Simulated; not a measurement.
# P2H4: results and run times by method

P2H4 has 6 atoms, and is taken here with a charge of +1 and with spin multiplicity 2. A run at the CCSDT(Q)/cc-pVDZ level (56 basis functions) took 6.5 min, on 1 thread of an Intel Xeon at 2.5 GHz. Every run below took under ten minutes.

Neighbour distances: P–H 1.42 to 1.43 Å. No bond of normal length joins PH2 and PH2, which come within 3.02 Å. Single points, computed with an electronic-structure code. Settings: cc-pVDZ (56 functions); unrestricted. Each run used 1 thread of an Intel Xeon at 2.5 GHz.

| Method | Energy (hartree) | Correlation energy (hartree) | Wall time | Notes |
| --- | --- | --- | --- | --- |
| PBE | −684.37516 | – | 4.9 s |  |
| revPBE | −684.57853 | – | 4.6 s |  |
| r²SCAN | −684.64266 | – | 10 s |  |
| HF | −683.44092 | – | 7.0 s |  |
| B3LYP | −684.74282 | – | 6.0 s |  |
| PBE0 | −684.43439 | – | 7.0 s |  |
| ωB97M-V | −684.63519 | – | 19 s |  |
| B2PLYP | −684.42707 | – | 6.5 s | 10 frozen orbitals |
| MP2 | −683.65238 | −0.21145 | 5.0 s | 10 frozen orbitals |
| RPA@PBE | −683.86267 | −0.45128 | 7.5 s | 10 frozen orbitals |
| CCSD(T) | −683.71443 | −0.27350 | 28 s | 10 frozen orbitals |
| CCSDT(Q) | −683.71676 | −0.27583 | 6.5 min | 10 frozen orbitals |

No ratio to PBE is drawn for the higher levels, because of different settings or searches for a lower state. ⟨S²⟩ of the unrestricted determinant reaches 0.94, against 0.75 for a pure spin state. CCSDT(Q) lies 2.33 millihartree below CCSD(T). The T1 diagnostic reaches 0.046, so coupled cluster is less dependable here than usual.

The CCSDT(Q) run was launched with `dft run in.yaml --threads 1 --pin off --events-out ev --progress --plain --max-ram 2393MiB`.

Times are wall-clock times, each measured once on a host shared with other jobs, which makes it rough. The times of the program are those of a development build of December 2026. Unless noted, its times include a search for a lower state from other starts. Results belong to these settings; their convergence is not shown here.
